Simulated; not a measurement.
# The cost of calculations on C5H3FN2

C5H3FN2 (SMILES C#Cc1[nH]cnc1F) has 11 atoms, and is taken here as neutral and with spin multiplicity 1. A run at the CCSD(T)/def2-SVP level (127 basis functions) took 50 s, on 2 threads of an Intel Xeon at 2.5 GHz (Skylake/Cascade Lake). Every run below took under a minute.

Neighbour distances include: C–F 1.31 Å, C–N 1.32 to 1.38 Å, C–C 1.21 to 1.41 Å, N–H 1.01 Å. Single points, computed with an electronic-structure code. Hardware for each run: 2 threads of an Intel Xeon at 2.5 GHz (Skylake/Cascade Lake).

| Method | Basis | Energy (hartree) | Correlation energy (hartree) | Wall time | Notes |
| --- | --- | --- | --- | --- | --- |
| MP2 | def2-TZVPP (290 functions) | −400.90276 | −1.40548 | 30 s | 8 frozen orbitals |
| CCSD(T) | def2-SVP (127 functions) | −400.24182 | −1.20702 | 50 s | 8 frozen orbitals |

No cost ratio is given, since the runs differ in settings.

Another geometry was used too. Neighbour distances include: C–F 1.33 Å, C–N 1.31 to 1.38 Å, C–C 1.20 to 1.40 Å, N–H 1.01 Å. Single point, computed with an electronic-structure code. Settings: def2-SVP (127 functions); no search from other starts. r²SCAN-D4 took 4.5 s on 2 threads of an Intel Xeon at 2.5 GHz (Skylake/Cascade Lake). Result: energy −401.09475 hartree, HOMO–LUMO gap 4.40 eV.

The CCSD(T)/def2-SVP run was launched with `dft run input.yaml --threads 2 --pin off --max-ram 5220MiB --events-out events.jsonl --progress --plain --runs-dir runs`.

Times are wall-clock times, each measured once on a shared host, where other jobs can slow it. The program was a development build of December 2026, and later builds may differ in speed. Unless noted, its times include a search for a lower state from other starts. Results belong to these settings; their convergence is not shown here.
